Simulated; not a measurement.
# What r²SCAN and CCSD(T) cost for InGeSiN

InGeSiN has 4 atoms, and is taken here with a charge of +1 and with spin multiplicity 2. A run at the CCSD(T)/def2-SVP level (90 basis functions) needed 12 s, on 2 threads of an Intel Xeon 6975P-C (Granite Rapids). Every run below took under a minute.

Neighbour distances: In–N 2.37 Å, Ge–Si 2.57 Å, Ge–N 1.86 Å, Si–N 1.70 Å. Single points, computed with an electronic-structure code. Settings: unrestricted; core potential. Each run used 2 threads of an Intel Xeon 6975P-C (Granite Rapids).
- PBE0 (def2-TZVPD, 190 functions; also forces): 6.9 s; energy −2610.74986 hartree
- MP2 (def2-TZVPP, 171 functions; 19 frozen orbitals): 14 s; energy −2608.56290 hartree, correlation energy −0.76039 hartree
- CCSD(T) (def2-SVP, 90 functions; 19 frozen orbitals): 12 s; energy −2607.89713 hartree, correlation energy −0.53330 hartree

No ratio to PBE0/def2-TZVPD is drawn for MP2/def2-TZVPP or CCSD(T)/def2-SVP, since the runs differ in settings.

Another geometry was used too. Neighbour distances: In–N 2.38 Å, Ge–Si 2.56 Å, Ge–N 1.80 Å, Si–N 1.72 Å. Single point, run with an electronic-structure code. Settings: def2-SVP (90 functions); unrestricted; no search from other starts; core potential. r²SCAN-D4 took 1.7 s on 2 threads of an Intel Xeon 6975P-C (Granite Rapids). Result: energy −2610.76350 hartree.

The CCSD(T)/def2-SVP run was launched with `dft run input.yaml --threads 2 --pin off --max-ram 4350MiB --events-out events.jsonl --progress --plain --runs-dir runs`.

Each time is the wall time of a single run on a host shared with other jobs, which makes it rough. The program was a development build of December 2026, and later builds may differ in speed. Unless noted, its times include a search for a lower state from other starts. The results hold for the settings shown, and need not be converged.
